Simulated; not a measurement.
Timings for MgTlF3: PBEsol and r²SCAN

The system is a crystal of composition MgTlF3. A relaxation of cell and atoms at the r²SCAN+rVV10 level (5 atoms, 8×8×8 k mesh) finished in 3.1 min, on 2 threads of an Arm Neoverse V2. Every run below took under ten minutes.

Starting cell: 5 atoms, space group R3m, edges of 8.823 Å, angles of 21.3°, 15.82 Å³ per atom. Relaxation of cell and atoms, computed with an electronic-structure code. Settings: plane waves to 500 eV with PAW; an 8×8×8 k mesh; no spin polarisation. r²SCAN+rVV10 took 3.1 min on 2 threads of an Arm Neoverse V2. Result: relaxed volume 14.91 Å³/atom, gap 2.24 eV.

Starting cell: 10 atoms, space group P1, edges of 17.382, 8.739 and 8.703 Å, angles of 21.5°, 21.7° and 21.5°, 15.64 Å³ per atom. Relaxation of cell and atoms, computed with an electronic-structure code. Settings: plane waves to 420 eV with PAW; a 4×6×6 k mesh; no spin polarisation. PBEsol took 5.4 min on 2 threads of an Arm Neoverse V2. Result: relaxed volume 15.82 Å³/atom, gap 1.83 eV.

The r²SCAN+rVV10 run was launched with:
    dft run input.yaml --threads 2 --pin off --max-ram 2211MiB --backend cpu --events-out ev --progress --plain --runs-dir out

Times are wall-clock times, each measured once on a host shared with other jobs, which makes it rough. The program was a development build of December 2026, and later builds may differ in speed. Gaps are read on the k mesh, which can miss the band edges. Results belong to these settings; their convergence is not shown here.
